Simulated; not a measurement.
Mo24CHS47 at 3 levels of theory: results, times and hardware

The system is a supercell of composition Mo24CHS47 with a charge of −1 per cell. A run at the HSE06 level (73 atoms, 1×1×1 shifted k mesh) took 22 s, on one NVIDIA H100 GPU and 4 threads of an AMD EPYC 7R13 (Zen 3), building on an earlier run. Every run below took under a minute.

Cell: 73 atoms, edges of 10.816, 10.816 and 12.083 Å, angles of 90°, 90° and 120°, 16.77 Å³ per atom. Single points with forces, computed with an electronic-structure code. Settings: no spin polarisation. Each run used one NVIDIA H100 GPU and 4 threads of an AMD EPYC 7R13 (Zen 3).

Method  Basis                         k mesh         Gap (eV)  Largest force (eV/Å)  Wall time  Notes
PBE     PAW (an earlier set), 420 eV  2×2×2 shifted  1.13      0.067                 6.8 s      started from an earlier run; also populations and analysis of states
r²SCAN  PAW (an earlier set), 500 eV  1×1×1 shifted  1.74      0.211                 5.9 s
HSE06   PAW (an earlier set), 420 eV  1×1×1 shifted  2.23      0.565                 22 s       started from an earlier run; also populations and analysis of states

No ratio to PBE is drawn for r²SCAN or HSE06, since the runs differ in settings.

Times are wall-clock times, each measured once on a host shared with other jobs, which makes it rough. Other jobs may have used the GPU too. The program was a development build of December 2026, and later builds may differ in speed. Gaps lie between the cell's highest filled and lowest empty level on the k mesh. The results hold for the settings shown, and need not be converged.
